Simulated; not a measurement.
# Timings for BSi2H2OCl: MP2 and CCSD(T)

BSi2H2OCl (SMILES Cl[SiH2]B1[O+]=[Si-]1) has 7 atoms, and is taken here as neutral and with spin multiplicity 1. A run at the CCSD(T)/def2-SVP level (92 basis functions) took 7.2 s, on 1 thread of an Arm Neoverse V1. Every run below took under a minute.

Neighbour distances include: Si–Cl 2.10 Å, Si–O 1.77 Å, B–Si 1.96 to 2.00 Å, B–O 1.36 Å. Single points, run with an electronic-structure code. Hardware for each run: 1 thread of an Arm Neoverse V1.

| Method | Basis | Energy (hartree) | Correlation energy (hartree) | Wall time | Notes |
| --- | --- | --- | --- | --- | --- |
| MP2 | def2-TZVPP (216 functions) | −1138.90919 | −0.72416 | 9.9 s | 17 frozen orbitals |
| CCSD(T) | def2-SVP (92 functions) | −1138.32869 | −0.63106 | 7.2 s | 17 frozen orbitals |

No cost ratio is given, since the runs differ in settings.

The CCSD(T)/def2-SVP run was launched with `dft run input.yaml --threads 1 --pin off --max-ram 2610MiB --events-out events.jsonl --progress --plain --runs-dir runs`.

Each time is the wall time of a single run on a host shared with other jobs, which makes it rough. The times of the program are those of a development build of December 2026. Unless noted, its times include a search for a lower state from other starts. The results hold for the settings shown, and need not be converged.
